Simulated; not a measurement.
# How long does CCSD(T) take for C5H7GeNO?

C5H7GeNO (SMILES C=Cc1n[c]([GeH3])co1) has 15 atoms, and is taken here as neutral and with spin multiplicity 1. A run at the CCSD(T)/def2-SVP level (165 basis functions) needed 3.5 min, on 2 threads of an Arm Neoverse V1. Every run below took under five minutes.

Neighbour distances include: Ge–C 1.95 Å, C–O 1.36 Å, C–N 1.30 to 1.39 Å, C–C 1.34 to 1.45 Å. Single points, run with an electronic-structure code. Each run used 2 threads of an Arm Neoverse V1.

| Method | Basis | Energy (hartree) | Correlation energy (hartree) | Wall time | Notes |
| --- | --- | --- | --- | --- | --- |
| MP2 | def2-TZVPP (363 functions) | −2399.64596 | −1.47539 | 51 s | 16 frozen orbitals |
| CCSD(T) | def2-SVP (165 functions) | −2398.85728 | −1.31707 | 3.5 min | 16 frozen orbitals |

No ratio is drawn from the two times, since the runs differ in settings.

Another geometry was used too. Neighbour distances include: Ge–C 1.93 Å, C–O 1.35 Å, C–N 1.30 to 1.37 Å, C–C 1.33 to 1.44 Å. Single point, run with an electronic-structure code. Settings: def2-SVP (165 functions); no search from other starts. r²SCAN-D4 took 5.7 s on 2 threads of an Arm Neoverse V1. Result: energy −2400.99093 hartree, HOMO–LUMO gap 3.89 eV.

The CCSD(T)/def2-SVP run was launched with `dft run input.yaml --threads 2 --pin off --max-ram 5220MiB --events-out events.jsonl --progress --plain --runs-dir runs`.

Times are wall-clock times, each measured once on a host shared with other jobs, which makes it rough. The times of the program are those of a development build of December 2026. Unless noted, its times include a search for a lower state from other starts. Results belong to these settings; their convergence is not shown here.
